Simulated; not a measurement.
What HF and r²SCAN cost for GaSi2H4Cl

GaSi2H4Cl has 8 atoms, and is taken here as neutral and with spin multiplicity 1. A run at the r²SCAN-D4/def2-SVP level (106 basis functions) needed 1.1 s, on 2 threads of an Intel Xeon 6975P-C (Granite Rapids). Every run below took under ten seconds.

Neighbour distances: Ga–Cl 2.32 Å, Si–Cl 2.45 Å, Si–Si 2.27 Å, Si–H 1.47 to 1.60 Å. Single points, run with an electronic-structure code. Hardware for each run: 2 threads of an Intel Xeon 6975P-C (Granite Rapids).

Method     Basis                     Energy (hartree)  HOMO–LUMO gap (eV)  Wall time  Notes
r²SCAN-D4  def2-SVP (106 functions)  −2965.75634       2.08                1.1 s      no search from other starts
HF         STO-3G (49 functions)     −2928.86893       –                   0.78 s

No ratio is drawn from the two times, since the runs differ in settings.

The r²SCAN-D4/def2-SVP run was launched with:
    dft run input.yaml --threads 2 --pin off --max-ram 4350MiB --events-out events.jsonl --progress --plain --runs-dir runs

Each time is the wall time of a single run on a shared host, where other jobs can slow it. The program was a development build of December 2026, and later builds may differ in speed. Unless noted, its times include a search for a lower state from other starts. The results hold for the settings shown, and need not be converged.
